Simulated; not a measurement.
C3H5FO2Se at 3 levels of theory: results, times and hardware

C3H5FO2Se (SMILES O=C(O)C[Se]CF) has 12 atoms, and is taken here as neutral and with spin multiplicity 1. A run at the CCSD(T)/def2-SVP level (141 basis functions) finished in 62 s, on 2 threads of an Intel Xeon at 2.7 GHz. Every run below took under five minutes.

Neighbour distances include: C–Se 1.96 to 1.98 Å, C–F 1.37 Å, C–O 1.20 to 1.35 Å, C–C 1.51 Å. Single points, computed with an electronic-structure code. Each one ran with 2 threads of an Intel Xeon at 2.7 GHz.

Method   Basis                       Energy (hartree)  Correlation energy (hartree)  Wall time  Notes
MP2      def2-TZVPP (304 functions)  −2767.16356       −1.48185                      16 s       15 frozen orbitals
CCSD(T)  def2-SVP (141 functions)    −2766.19844       −1.25890                      62 s       15 frozen orbitals

No cost ratio is given, since the runs differ in settings.

Another geometry was used too. Neighbour distances include: C–Se 1.97 to 1.98 Å, C–F 1.36 Å, C–O 1.20 to 1.34 Å, C–C 1.50 Å. Single point, run with an electronic-structure code. Settings: def2-SVP (141 functions); no search from other starts. r²SCAN-D4 took 3.3 s on 2 threads of an Intel Xeon at 2.7 GHz. Result: energy −2768.41634 hartree, HOMO–LUMO gap 4.42 eV.

The CCSD(T)/def2-SVP run was launched with:
    dft run input.yaml --threads 2 --pin off --max-ram 5220MiB --events-out events.jsonl --progress --plain --runs-dir runs

Each time is the wall time of a single run on a host shared with other jobs, which makes it rough. The times of the program are those of a development build of December 2026. Unless noted, its times include a search for a lower state from other starts. The results hold for the settings shown, and need not be converged.
